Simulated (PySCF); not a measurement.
# The cost of calculations on C2H9BO2SeSi

C2H9BO2SeSi (SMILES COB(OC)[SiH2][SeH]) has 16 atoms, and is taken here as neutral and with spin multiplicity 1. An NMR calculation at the PBE0/pcSseg-1 level (195 basis functions) took 30 s in PySCF, on 1 thread of an Arm Neoverse V2.

Neighbour distances include: Si–Se 2.32 Å, B–Si 1.99 Å, C–O 1.40 Å, B–O 1.35 Å. NMR calculations with field gradients, computed with PySCF 2.14.0 (with in-house routines). Settings: density fitting.

| Method | Basis | Mean C shielding (ppm) | Mean H shielding (ppm) | HOMO–LUMO gap (eV) | Wall time | Hardware | Notes |
| --- | --- | --- | --- | --- | --- | --- | --- |
| KT3 | 3-21G (98 functions) | 154.4 | 29.74 | 3.90 | 16 s | 1 thread, AMD EPYC 7B13 (Zen 3) | also a triplet excitation |
| PBE0 | pcSseg-1 (195 functions) | 130.0 | 27.99 | 5.69 | 30 s | 1 thread, Arm Neoverse V2 |  |

No cost ratio is given, since the runs differ in hardware and settings.

Times are wall-clock times, each measured once on a host shared with other jobs, which makes it rough. The results hold for the settings shown, and need not be converged.
